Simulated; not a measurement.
# The cost of calculations on Cu4N4H12Cl4

Cu4N4H12Cl4 has 24 atoms, and is taken here as neutral and with spin multiplicity 1. A run at the MP2/def2-SVP level (312 basis functions) needed 36 s, on 4 threads of an Arm Neoverse V1, building on an earlier run.

Neighbour distances: Cu–Cu 2.58 to 2.63 Å, Cu–Cl 2.25 to 2.56 Å, Cu–N 2.03 Å, N–H 1.03 to 1.04 Å. Single points, computed with an electronic-structure code. Settings: no search from other starts. Each one ran with 4 threads of an Arm Neoverse V1.

| Method | Basis | Energy (hartree) | Correlation energy (hartree) | HOMO–LUMO gap (eV) | Dipole (D) | Wall time | Notes |
| --- | --- | --- | --- | --- | --- | --- | --- |
| PBE-D4 | def2-SVP (312 functions) | −8625.94193 | – | 2.03 | – | 15 s | started from an earlier run |
| r²SCAN-D4 | def2-SVP (312 functions) | −8627.68684 | – | 2.27 | – | 32 s | started from an earlier run |
| HF | 6-31G (220 functions) | −8617.54370 | – | 11.80 | – | 15 s |  |
| B3LYP-D4 | 6-31G (220 functions) | −8628.51218 | – | 3.40 | – | 22 s |  |
| PBE0-D4 | def2-SVP (312 functions) | −8626.12545 | – | 4.49 | 0.01 | 36 s | started from an earlier run; also forces |
| MP2 | def2-SVP (312 functions) | −8619.90676 | −2.63053 | – | – | 36 s | 60 frozen orbitals; started from an earlier run |

With matching settings and hardware, B3LYP-D4/6-31G took about 1.5 times as long as HF/6-31G. No ratio to HF/6-31G is drawn for PBE0-D4/def2-SVP or MP2/def2-SVP, since the runs differ in settings.

The MP2/def2-SVP run was launched with `dft run in.yaml --threads 4 --pin off --events-out ev --progress --plain --max-ram 6963MiB`.

Times are wall-clock times, each measured once on a shared host, where other jobs can slow it. The program was a development build of December 2026, and later builds may differ in speed. The results hold for the settings shown, and need not be converged.
